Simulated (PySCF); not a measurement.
# The cost of calculations on C5H11GeNO

C5H11GeNO (SMILES N[C](=O)[GeH]1[CH2]CC[CH2]1) has 19 atoms, and is taken here as neutral and with spin multiplicity 1. An NMR calculation at the PBE0/pcSseg-1 level (215 basis functions) finished in 1.7 min in PySCF, on 1 thread of an Intel Xeon at 2.5 GHz. Every run below took under five minutes.

Neighbour distances include: Ge–C 1.97 to 2.00 Å, C–O 1.22 Å, C–N 1.35 Å, C–C 1.53 Å. NMR calculations, run with PySCF 2.14.0 (with in-house routines). Settings: pcSseg-1 (215 functions); density fitting. Hardware for each run: 1 thread of an Intel Xeon at 2.5 GHz.
- B97-2: 98 s; mean C shielding 129.4 ppm, mean H shielding 29.11 ppm, HOMO–LUMO gap 6.55 eV
- PBE0 (continuum solvent, tetrahydrofuran): 1.7 min; mean C shielding 129.1 ppm, mean H shielding 28.86 ppm, HOMO–LUMO gap 6.99 eV

No ratio is drawn from the two times, since the runs differ in settings.

Each time is the wall time of a single run on a host shared with other jobs, which makes it rough. The results hold for the settings shown, and need not be converged.
